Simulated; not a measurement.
# What PBEsol and r²SCAN cost for LuBiBr6

The system is a crystal of composition LuBiBr6. A relaxation of cell and atoms at the r²SCAN+rVV10 level (8 atoms, 6×6×4 k mesh) took 1.7 min, on 4 threads of an Arm Neoverse V1. Every run below took under ten minutes.

Starting cell: 8 atoms, space group P4/mmm, edges of 4.661, 4.661 and 9.096 Å, angles of 90°, 24.71 Å³ per atom. Relaxation of cell and atoms, computed with an electronic-structure code. Further output: fields on a grid. Settings: plane waves to 500 eV with PAW; a 6×6×4 k mesh; no spin polarisation. r²SCAN+rVV10 took 1.7 min on 4 threads of an Arm Neoverse V1. Result: relaxed volume 25.47 Å³/atom, no gap.

Starting cell: 8 atoms, space group P1, edges of 4.625, 4.765 and 9.165 Å, angles of 90.8°, 91.2° and 90.9°, 25.23 Å³ per atom. Relaxation of cell and atoms, computed with an electronic-structure code. Settings: plane waves to 420 eV with PAW; a 4×4×2 k mesh; no spin polarisation. PBEsol took 6.1 min on 4 threads of an Arm Neoverse V1. Result: relaxed volume 33.12 Å³/atom, gap 2.56 eV.

The r²SCAN+rVV10 run was launched with `dft run input.yaml --threads 4 --pin off --max-ram 4608MiB --backend cpu --events-out ev --progress --plain --runs-dir out`.

Times are wall-clock times, each measured once on a shared host, where other jobs can slow it. The times of the program are those of a development build of December 2026. Gaps are read on the k mesh, which can miss the band edges. The results hold for the settings shown, and need not be converged.
